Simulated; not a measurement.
# GaAlSiH3Cl: results and run times by method

GaAlSiH3Cl has 7 atoms, and is taken here as neutral and with spin multiplicity 1. A run at the r²SCAN-D4/def2-SVP level (101 basis functions) took 6.0 s, on 1 thread of an Intel Xeon at 2.5 GHz (Skylake/Cascade Lake). Every run below took under ten seconds.

Neighbour distances include: Ga–Cl 2.50 Å, Ga–Si 2.51 Å, Ga–Al 2.95 Å, Al–Cl 2.17 Å. Single points, run with an electronic-structure code. Each one ran with 1 thread of an Intel Xeon at 2.5 GHz (Skylake/Cascade Lake).

| Method | Basis | Energy (hartree) | HOMO–LUMO gap (eV) | Wall time | Notes |
| --- | --- | --- | --- | --- | --- |
| r²SCAN-D4 | def2-SVP (101 functions) | −2918.11196 | 1.45 | 6.0 s | no search from other starts |
| HF | STO-3G (48 functions) | −2881.77215 | – | 2.0 s |  |

No ratio is drawn from the two times, since the runs differ in settings.

The r²SCAN-D4/def2-SVP run was launched with `dft run input.yaml --threads 1 --pin off --max-ram 2610MiB --events-out events.jsonl --progress --plain --runs-dir runs`.

Times are wall-clock times, each measured once on a shared host, where other jobs can slow it. The times of the program are those of a development build of December 2026. Unless noted, its times include a search for a lower state from other starts. The results hold for the settings shown, and need not be converged.
